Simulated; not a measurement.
# C2H5NSi at 6 levels of theory: results, times and hardware

C2H5NSi has 9 atoms, and is taken here as neutral and with spin multiplicity 1. A run at the CCSD(T)/def2-TZVPP level (205 basis functions) took 29 s, on 2 threads of an Intel Xeon 6975P-C (Granite Rapids). Every run below took under a minute.

Neighbour distances include: Si–N 1.57 Å, Si–C 1.74 Å, C–C 1.32 Å, N–H 1.01 Å. No bond of normal length joins C2H3NSi and H2, which come within 3.09 Å. Single points, computed with an electronic-structure code. Settings: def2-TZVPP (205 functions). Each one ran with 2 threads of an Intel Xeon 6975P-C (Granite Rapids).
- PBE-D4: 1.2 s; energy −423.05086 hartree
- r²SCAN-D4: 2.5 s; energy −423.25593 hartree
- B3LYP-D4: 1.8 s; energy −423.39998 hartree
- PBE0-D4: 2.0 s; energy −423.07274 hartree, HOMO–LUMO gap 4.46 eV
- ωB97M-V: 4.4 s; energy −423.27495 hartree
- CCSD(T) (8 frozen orbitals): 29 s; energy −422.63356 hartree, correlation energy −0.73108 hartree

On like hardware and at like settings, r²SCAN-D4 took about 2.0 times as long as PBE-D4, ωB97M-V about 3.5 times and CCSD(T) about 23 times.

The CCSD(T) run was launched with `dft run in.yaml --threads 2 --pin off --events-out ev --progress --plain --max-ram 4352MiB`.

Times are wall-clock times, each measured once on a shared host, where other jobs can slow it. The times of the program are those of a development build of December 2026. Unless noted, its times include a search for a lower state from other starts. Results belong to these settings; their convergence is not shown here.
